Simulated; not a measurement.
# CH7N4 at 2 levels of theory: results, times and hardware

CH7N4 (SMILES N[N]CNN) has 12 atoms, and is taken here as neutral and with spin multiplicity 2. A run at the r²SCAN-D4/def2-SVP level (105 basis functions) finished in 2.1 s, on 2 threads of an Intel Xeon Platinum 8488C (Sapphire Rapids).

Neighbour distances: N–N 1.34 to 1.41 Å, C–N 1.41 to 1.47 Å, N–H 1.01 to 1.02 Å, C–H 1.10 Å. Single points, computed with an electronic-structure code. Settings: unrestricted. Each one ran with 2 threads of an Intel Xeon Platinum 8488C (Sapphire Rapids).
- r²SCAN-D4 (def2-SVP, 105 functions; no search from other starts): 2.1 s; energy −260.86588 hartree
- HF (STO-3G, 32 functions): 0.16 s; energy −256.33219 hartree

No cost ratio is given, since the runs differ in settings.

The r²SCAN-D4/def2-SVP run was launched with `dft run input.yaml --threads 2 --pin off --max-ram 4350MiB --events-out events.jsonl --progress --plain --runs-dir runs`.

Times are wall-clock times, each measured once on a shared host, where other jobs can slow it. The times of the program are those of a development build of December 2026. Unless noted, its times include a search for a lower state from other starts. Results belong to these settings; their convergence is not shown here.
